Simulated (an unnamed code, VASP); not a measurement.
# What r²SCAN cost for Pt19Cu

The system is a slab of composition Pt19Cu. A relaxation of the atoms at the r²SCAN+rVV10 level (20 atoms, 6×6×1 k mesh) took 2.5 min in the unnamed code, on 4 threads of an Intel Xeon 6975P-C (Granite Rapids).

Starting cell: 20 atoms, edges of 5.550, 5.550 and 21.064 Å, angles of 90°, 90° and 120°. Relaxation of the atoms, computed with the unnamed code. Settings: plane waves to 500 eV with PAW (an earlier set); a 6×6×1 k mesh; no spin polarisation. r²SCAN+rVV10 took 2.5 min on 4 threads of an Intel Xeon 6975P-C (Granite Rapids). Result: no gap.

Another structure of this composition: 20 atoms, edges of 5.541, 5.541 and 21.048 Å, angles of 90°, 90° and 120°. Single point with forces and stress, computed with VASP 6.6.1. Settings: plane waves to 520 eV with PAW (Cu, Pt); a 6×6×1 k mesh; no spin polarisation; PBEsol. Result: no gap, largest force 0.016 eV/Å.

The r²SCAN+rVV10 run was launched with `dft run input.yaml --threads 4 --pin off --max-ram 10240MiB --backend cpu --events-out ev --progress --plain --runs-dir out`.

Times are wall-clock times, each measured once on a shared host, where other jobs can slow it. The unnamed code was a development build of December 2026, and later builds may differ in speed. Results belong to these settings; their convergence is not shown here.
